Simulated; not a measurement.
# What PBE and CCSD(T) cost for Na2Sn

Na2Sn has 3 atoms, and is taken here with a charge of −1 and with spin multiplicity 2. A run at the CCSD(T)/def2-TZVPD level (126 basis functions) took 26 s, on 4 threads of an Arm Neoverse V2, building on an earlier run. Every run below took under a minute.

Neighbour distances: Na–Sn 3.03 Å, Na–Na 4.07 Å. Single points, run with an electronic-structure code. Settings: def2-TZVPD (126 functions); unrestricted; core potential. Each run used 4 threads of an Arm Neoverse V2.

| Method | Energy (hartree) | Correlation energy (hartree) | Wall time | Notes |
| --- | --- | --- | --- | --- |
| PBE-D4 | −538.70149 | – | 2.2 s | no search from other starts; started from an earlier run |
| r²SCAN-D4 | −538.94691 | – | 5.5 s | no search from other starts; started from an earlier run |
| PBE0-D4 | −538.73242 | – | 28 s |  |
| CCSD(T) | −537.77216 | −0.65642 | 26 s | 6 frozen orbitals; no search from other starts; started from an earlier run |

No ratio to PBE-D4 is drawn for r²SCAN-D4, PBE0-D4 or CCSD(T), because of different settings or a start from an earlier run. The highest filled level lies above zero in at least one run, where the extra charge is then held only by the finite basis. ⟨S²⟩ of the unrestricted determinant reaches 2.46, against 0.75 for a pure spin state. The T1 diagnostic reaches 0.054, so coupled cluster is less dependable here than usual.

The CCSD(T) run was launched with `dft run in.yaml --threads 4 --pin off --events-out ev --progress --plain --max-ram 3916MiB`.

Times are wall-clock times, each measured once on a host shared with other jobs, which makes it rough. The program was a development build of December 2026, and later builds may differ in speed. Unless noted, its times include a search for a lower state from other starts. The results hold for the settings shown, and need not be converged.
